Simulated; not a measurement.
# How long does CCSD(T) take for NbO?

NbO has 2 atoms, and is taken here with a charge of +1 and with spin multiplicity 1. A run at the CCSD(T)/def2-QZVPP level (138 basis functions) finished in 3.4 s, on one NVIDIA H100 GPU and 2 threads of an AMD EPYC 7R13 (Zen 3).

Neighbour distances: Nb–O 1.67 Å. Single points, computed with an electronic-structure code. Settings: def2-QZVPP (138 functions); core potential.

| Method | Energy (hartree) | Correlation energy (hartree) | Wall time | Hardware | Notes |
| --- | --- | --- | --- | --- | --- |
| BLYP | −131.91077 | – | 6.5 s | 1 × NVIDIA H100 + 2 threads, AMD EPYC 7R13 (Zen 3) | unrestricted |
| PBE | −131.87785 | – | 7.5 s | 1 × NVIDIA H100 + 2 threads, AMD EPYC 7R13 (Zen 3) | unrestricted |
| B97M-V | −131.90991 | – | 16 s | 1 × NVIDIA H100 + 2 threads, AMD EPYC 7R13 (Zen 3) | unrestricted |
| r²SCAN | −131.92385 | – | 9.0 s | 1 × NVIDIA H100 + 2 threads, AMD EPYC 7R13 (Zen 3) | unrestricted |
| HF | −131.01650 | – | 12 s | 1 thread, AMD EPYC 7R13 (Zen 3) | unrestricted |
| B3LYP | −131.94778 | – | 6.5 s | 1 × NVIDIA H100 + 2 threads, AMD EPYC 7R13 (Zen 3) | unrestricted |
| PBE0 | −131.83789 | – | 4.6 s | 1 × NVIDIA H100 + 2 threads, AMD EPYC 7R13 (Zen 3) | unrestricted |
| ωB97M-V | −131.81871 | – | 11 s | 1 × NVIDIA H100 + 2 threads, AMD EPYC 7R13 (Zen 3) | unrestricted |
| B2PLYP | −131.73999 | – | 4.2 s | 1 × NVIDIA H100 + 2 threads, AMD EPYC 7R13 (Zen 3) | 5 frozen orbitals; unrestricted |
| CCSD(T) | −131.38425 | −0.39765 | 3.4 s | 1 × NVIDIA H100 + 2 threads, AMD EPYC 7R13 (Zen 3) | 5 frozen orbitals |

No ratio to PBE is drawn for the higher levels, because of different settings or searches for a lower state. ⟨S²⟩ of the unrestricted determinant reaches 1.01, against 0.00 for a pure spin state.

The CCSD(T) run was launched with `dft run in.yaml --threads 2 --pin off --events-out ev --progress --plain --max-ram 16896MiB --backend cuda --devices 0, --max-vram 18GiB`.

Times are wall-clock times, each measured once on a shared host, where other jobs can slow it. Other jobs may have used the GPU too. The times of the program are those of a development build of December 2026. Unless noted, its times include a search for a lower state from other starts. The results hold for the settings shown, and need not be converged.
